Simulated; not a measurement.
# How long does r²SCAN take for C3H2Sn?

C3H2Sn (SMILES [Sn]=[C]1C=C1) has 6 atoms, and is taken here as neutral and with spin multiplicity 3, which need not be its ground state. A run at the r²SCAN-D4/def2-SVP level (78 basis functions) took 4.5 s, on 1 thread of an Arm Neoverse V1. Every run below took under ten seconds.

Neighbour distances: Sn–C 2.13 Å, C–C 1.33 to 1.45 Å, C–H 1.06 Å. Single points, run with an electronic-structure code. Settings: unrestricted. Each run used 1 thread of an Arm Neoverse V1.
- r²SCAN-D4 (def2-SVP, 78 functions; no search from other starts; core potential): 4.5 s; energy −329.58646 hartree
- HF (STO-3G, 44 functions): 6.3 s; energy −6076.44818 hartree

No ratio is drawn from the two times, since the runs differ in settings. ⟨S²⟩ of the unrestricted determinant reaches 2.15, against 2.00 for a pure spin state.

The r²SCAN-D4/def2-SVP run was launched with `dft run input.yaml --threads 1 --pin off --max-ram 2610MiB --events-out events.jsonl --progress --plain --runs-dir runs`.

Each time is the wall time of a single run on a shared host, where other jobs can slow it. The times of the program are those of a development build of December 2026. Unless noted, its times include a search for a lower state from other starts. Results belong to these settings; their convergence is not shown here.
